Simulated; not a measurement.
# How long does CCSD(T) take for Si2Se4?

Si2Se4 has 6 atoms, and is taken here as neutral and with spin multiplicity 1. A run at the CCSD(T)/def2-SVP level (164 basis functions) finished in 66 s, on 4 threads of an Arm Neoverse V2, building on an earlier run. Every run below took under five minutes.

Neighbour distances: Se–Se 2.39 Å, Si–Se 2.08 to 2.51 Å. Single points, run with an electronic-structure code. Settings: no search from other starts; started from an earlier run. Each one ran with 4 threads of an Arm Neoverse V2.

| Method | Basis | Energy (hartree) | Correlation energy (hartree) | HOMO–LUMO gap (eV) | Dipole (D) | Wall time | Notes |
| --- | --- | --- | --- | --- | --- | --- | --- |
| LDA | def2-TZVP (266 functions) | −10169.43392 | – | 1.68 | – | 3.0 s |  |
| PBE-D4 | def2-TZVP (266 functions) | −10183.67107 | – | 1.74 | 3.70 | 7.5 s | also forces |
| r²SCAN-D4 | def2-TZVP (266 functions) | −10185.27960 | – | 2.00 | – | 13 s |  |
| PBE0-D4 | def2-TZVP (266 functions) | −10184.01328 | – | 3.52 | – | 15 s |  |
| ωB97X-V | def2-TZVP (266 functions) | −10184.36848 | – | 7.63 | – | 37 s |  |
| CCSD(T) | def2-SVP (164 functions) | −10177.11765 | −1.15049 | – | – | 66 s | 46 frozen orbitals |

No ratio to PBE-D4/def2-TZVP is drawn for the higher levels, since the runs differ in settings.

The CCSD(T)/def2-SVP run was launched with `dft run in.yaml --threads 4 --pin off --events-out ev --progress --plain --max-ram 4787MiB`.

Each time is the wall time of a single run on a shared host, where other jobs can slow it. The times of the program are those of a development build of December 2026. Results belong to these settings; their convergence is not shown here.
